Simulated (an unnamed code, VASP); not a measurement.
# CuTeI5: results and run times by method

The system is a crystal of composition CuTeI5. A relaxation of cell and atoms at the r²SCAN+rVV10 level (7 atoms, 6×6×6 k mesh) took 4.7 min in the unnamed code, on 4 threads of an Arm Neoverse V1.

Starting cell: 7 atoms, space group Immm, edges of 7.804 Å, angles of 140.9°, 112.2° and 81.2°, 38.48 Å³ per atom. Relaxation of cell and atoms, run with the unnamed code. Settings: plane waves to 500 eV with PAW; a 6×6×6 k mesh; no spin polarisation. r²SCAN+rVV10 took 4.7 min on 4 threads of an Arm Neoverse V1. Result: relaxed volume 39.89 Å³/atom, no gap.

The cell is the same as at the start above. Single point with forces and stress, run with VASP 6.6.1. Settings: plane waves to 600 eV with PAW (Cu, I, Te); a 4×4×4 k mesh; no spin polarisation; PBEsol. Result: no gap, pressure 0.0 GPa, largest force 0.017 eV/Å.

The r²SCAN+rVV10 run was launched with `dft run input.yaml --threads 4 --pin off --max-ram 4608MiB --backend cpu --events-out ev --progress --plain --runs-dir out`.

Each time is the wall time of a single run on a shared host, where other jobs can slow it. The unnamed code was a development build of December 2026, and later builds may differ in speed. The results hold for the settings shown, and need not be converged.
